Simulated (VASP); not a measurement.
# How long does r²SCAN take for PmTe?

The system is a crystal of composition PmTe. A run at the r²SCAN level (2 atoms, 10×10×10 k mesh) finished in 15 min in VASP, with 1 MPI rank on an Intel Xeon.

Cell: 2 atoms, space group Fm-3m, edges of 4.588 Å, angles of 60°, 34.15 Å³ per atom. Single points with populations, run with VASP 6.6.1. Settings: spin-polarised. Hardware for each run: 1 MPI rank on an Intel Xeon.

| Method | Basis | k mesh | Gap (eV) | Pressure (GPa) | Net moment (μB) | Wall time |
| --- | --- | --- | --- | --- | --- | --- |
| PBE | PAW (Pm, Te), 600 eV | 6×6×6 | none | −0.4 | 4.92 | 67 s |
| r²SCAN | PAW (Pm, Te), 800 eV | 10×10×10 | none | −0.4 | 4.86 | 15 min |

No ratio is drawn from the two times, since the runs differ in settings. The time of r²SCAN includes a first step with PBE, which took 4.6 min.

Each step of the r²SCAN run was launched with `mpirun -np 1 vasp_std > vasp.out`.

Times are wall-clock times, each measured once on a host shared with other jobs, which makes it rough. Some runs may not have reached the lowest state. Results belong to these settings; their convergence is not shown here.
